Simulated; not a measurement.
# The cost of calculations on LaCu

The system is a crystal of composition LaCu. A relaxation of cell and atoms at the r²SCAN level (8 atoms, 6×8×8 k mesh) needed 5.4 min, on 4 threads of an Arm Neoverse V1.

Starting cell: 8 atoms, space group Pnma, edges of 7.576, 4.622 and 5.622 Å, angles of 90°, 24.60 Å³ per atom. Relaxations of cell and atoms, computed with an electronic-structure code. Settings: a 6×8×8 k mesh; no spin polarisation.

| Method | Basis | Relaxed volume (Å³/atom) | Gap (eV) | Wall time | Hardware |
| --- | --- | --- | --- | --- | --- |
| PBE | PAW, 420 eV | 25.03 | none | 25 min | 1 thread, Intel Xeon at 2.5 GHz (Skylake/Cascade Lake) |
| r²SCAN | PAW, 500 eV | 24.58 | none | 5.4 min | 4 threads, Arm Neoverse V1 |

No cost ratio is given, since the runs differ in hardware and settings.

The r²SCAN run was launched with `dft run input.yaml --threads 4 --pin off --max-ram 8192MiB --backend cpu --events-out ev --progress --plain --runs-dir out`.

Times are wall-clock times, each measured once on a shared host, where other jobs can slow it. The times of the program are those of a development build of December 2026. Results belong to these settings; their convergence is not shown here.
